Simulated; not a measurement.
The cost of calculations on C6H11N

C6H11N (SMILES CN=CCC1CC1) has 18 atoms, and is taken here as neutral and with spin multiplicity 1. A run at the r²SCAN-D4/def2-SVP level (153 basis functions) took 2.0 s, on 4 threads of an Arm Neoverse V1.

Neighbour distances: C–N 1.25 to 1.44 Å, C–C 1.50 to 1.52 Å, C–H 1.08 to 1.09 Å. Single points, computed with an electronic-structure code. Hardware for each run: 4 threads of an Arm Neoverse V1.

Method     Basis                     Energy (hartree)  Wall time  Notes
r²SCAN-D4  def2-SVP (153 functions)  −289.55810        2.0 s      no search from other starts
HF         STO-3G (46 functions)     −284.50739        0.20 s

No cost ratio is given, since the runs differ in settings.

The r²SCAN-D4/def2-SVP run was launched with:
    dft run input.yaml --threads 4 --pin off --max-ram 7830MiB --events-out events.jsonl --progress --plain --runs-dir runs

Each time is the wall time of a single run on a host shared with other jobs, which makes it rough. The program was a development build of December 2026, and later builds may differ in speed. Unless noted, its times include a search for a lower state from other starts. Results belong to these settings; their convergence is not shown here.
